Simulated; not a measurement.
# NiSeS: results and run times by method

The system is a periodic cell of composition NiSeS. A run at the r²SCAN level (12 atoms, 4×4×4 k mesh) needed 5.0 min, on 4 threads of an Intel Xeon at 2.5 GHz (Skylake/Cascade Lake). Every run below took under ten minutes.

Cell: 12 atoms, space group P1, edges of 5.825 Å, angles of 90°, 16.47 Å³ per atom. Single points with forces and stress, run with an electronic-structure code. Settings: a 4×4×4 k mesh. Each run used 4 threads of an Intel Xeon at 2.5 GHz (Skylake/Cascade Lake).
- PBE (plane waves to 420 eV with PAW; no spin polarisation): 31 s; no gap, pressure 3.3 GPa, largest force 4.788 eV/Å
- r²SCAN (plane waves to 500 eV with PAW; spin-polarised; also populations): 5.0 min; no gap, pressure 6.2 GPa, largest force 4.531 eV/Å, net moment 7.54 μB

No cost ratio is given, since the runs differ in settings. The forces show that the atoms are well away from equilibrium.

The r²SCAN run was launched with `dft run input.yaml --threads 4 --pin off --max-ram 10240MiB --backend cpu --events-out ev --progress --plain --runs-dir out`.

Times are wall-clock times, each measured once on a shared host, where other jobs can slow it. The times of the program are those of a development build of December 2026. Some runs may not have reached the lowest state. Results belong to these settings; their convergence is not shown here.
